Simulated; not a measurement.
# How long does PBE0 take for CrN2H2F2?

CrN2H2F2 has 7 atoms, and is taken here as neutral and with spin multiplicity 3, which need not be its ground state. A run at the PBE0-D4/def2-TZVP level (181 basis functions) took 10 s, on 4 threads of an Arm Neoverse V1. Every run below took under a minute.

Neighbour distances: Cr–F 1.71 Å, Cr–N 1.58 Å, N–H 1.02 Å. Single points, run with an electronic-structure code. Settings: def2-TZVP (181 functions); unrestricted; no search from other starts. Hardware for each run: 4 threads of an Arm Neoverse V1.

| Method | Energy (hartree) | Wall time | Notes |
| --- | --- | --- | --- |
| PBE-D4 | −1354.46484 | 3.4 s | started from an earlier run |
| r²SCAN-D4 | −1354.81897 | 8.0 s | started from an earlier run |
| PBE0-D4 | −1354.40556 | 10 s |  |

No ratio to PBE-D4 is drawn for r²SCAN-D4 or PBE0-D4, because of different settings or a start from an earlier run.

The PBE0-D4 run was launched with `dft run in.yaml --threads 4 --pin off --events-out ev --progress --plain --max-ram 3916MiB`.

Times are wall-clock times, each measured once on a shared host, where other jobs can slow it. The times of the program are those of a development build of December 2026. Results belong to these settings; their convergence is not shown here.
